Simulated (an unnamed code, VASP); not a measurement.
# The cost of calculations on ScAlH6

The system is a crystal of composition ScAlH6. A relaxation of cell and atoms at the r²SCAN+rVV10 level (8 atoms, 6×6×6 k mesh) finished in 5.6 min in VASP, with 1 MPI rank on an Intel Xeon 6975P-C (Granite Rapids).

Starting cell: 8 atoms, space group Fm-3m, edges of 5.144 Å, angles of 60°, 12.03 Å³ per atom. Relaxation of cell and atoms, run with VASP 6.6.1. Settings: plane waves to 600 eV with PAW (Al, H, Sc_sv); a 6×6×6 k mesh; no spin polarisation. r²SCAN+rVV10 took 5.6 min with 1 MPI rank on an Intel Xeon 6975P-C (Granite Rapids). Result: relaxed volume 11.92 Å³/atom, gap 2.73 eV.

The time of r²SCAN+rVV10 includes a first step with PBE, which took 16 s.

Starting cell: 8 atoms, space group P1, edges of 5.173, 5.141 and 5.157 Å, angles of 60.6°, 61.4° and 61.1°, 12.40 Å³ per atom. Relaxation of cell and atoms, run with the unnamed code. Settings: plane waves to 420 eV with PAW; a 4×4×4 k mesh; no spin polarisation; PBEsol. Result: relaxed volume 7.06 Å³/atom, gap 1.34 eV.

Each step of the r²SCAN+rVV10 run was launched with `mpirun -np 1 vasp_std > vasp.out`.

Each time is the wall time of a single run on a host shared with other jobs, which makes it rough. Gaps are read on the k mesh, which can miss the band edges. Results belong to these settings; their convergence is not shown here.
